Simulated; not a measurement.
The cost of calculations on Si2H2ClF3

Si2H2ClF3 (SMILES Cl.F[SiH]=[Si](F)F) has 8 atoms, and is taken here as neutral and with spin multiplicity 1. A run at the r²SCAN-D4/def2-SVP level (106 basis functions) finished in 1.2 s, on 2 threads of an Intel Xeon Platinum 8581C (Emerald Rapids).

Neighbour distances: Si–Si 2.28 Å, Si–F 1.61 to 1.66 Å, Cl–H 1.28 Å, Si–H 1.49 Å. No bond of normal length joins HCl and Si2HF3, which come within 2.06 Å. Single points, run with an electronic-structure code. Hardware for each run: 2 threads of an Intel Xeon Platinum 8581C (Emerald Rapids).

Method     Basis                     Energy (hartree)  HOMO–LUMO gap (eV)  Wall time  Notes
r²SCAN-D4  def2-SVP (106 functions)  −1339.20576       0.84                1.2 s      no search from other starts
HF         STO-3G (44 functions)     −1320.98164       –                   0.18 s

No cost ratio is given, since the runs differ in settings.

The r²SCAN-D4/def2-SVP run was launched with:
    dft run input.yaml --threads 2 --pin off --max-ram 4350MiB --events-out events.jsonl --progress --plain --runs-dir runs

Times are wall-clock times, each measured once on a shared host, where other jobs can slow it. The times of the program are those of a development build of December 2026. Unless noted, its times include a search for a lower state from other starts. The results hold for the settings shown, and need not be converged.
